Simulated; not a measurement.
# How long does r²SCAN take for C3H8LiSn?

C3H8LiSn has 13 atoms, and is taken here with a charge of +1 and with spin multiplicity 1. A run at the r²SCAN-D4/def2-SVP level (117 basis functions) finished in 4.8 s, on 2 threads of an Arm Neoverse N1. Every run below took under ten seconds.

Neighbour distances include: C–C 1.33 to 1.49 Å, Li–C 2.36 to 2.52 Å, Sn–H 2.03 Å, C–H 1.08 to 1.09 Å. No bond of normal length joins C3H7Li and SnH, which come within 2.61 Å. Single points, computed with an electronic-structure code. Each run used 2 threads of an Arm Neoverse N1.

| Method | Basis | Energy (hartree) | Wall time | Notes |
| --- | --- | --- | --- | --- |
| r²SCAN-D4 | def2-SVP (117 functions) | −340.50516 | 4.8 s | no search from other starts; core potential |
| HF | STO-3G (55 functions) | −6087.17743 | 0.93 s |  |

No ratio is drawn from the two times, since the runs differ in settings.

The r²SCAN-D4/def2-SVP run was launched with `dft run input.yaml --threads 2 --pin off --max-ram 4350MiB --events-out events.jsonl --progress --plain --runs-dir runs`.

Times are wall-clock times, each measured once on a shared host, where other jobs can slow it. The program was a development build of December 2026, and later builds may differ in speed. Unless noted, its times include a search for a lower state from other starts. Results belong to these settings; their convergence is not shown here.
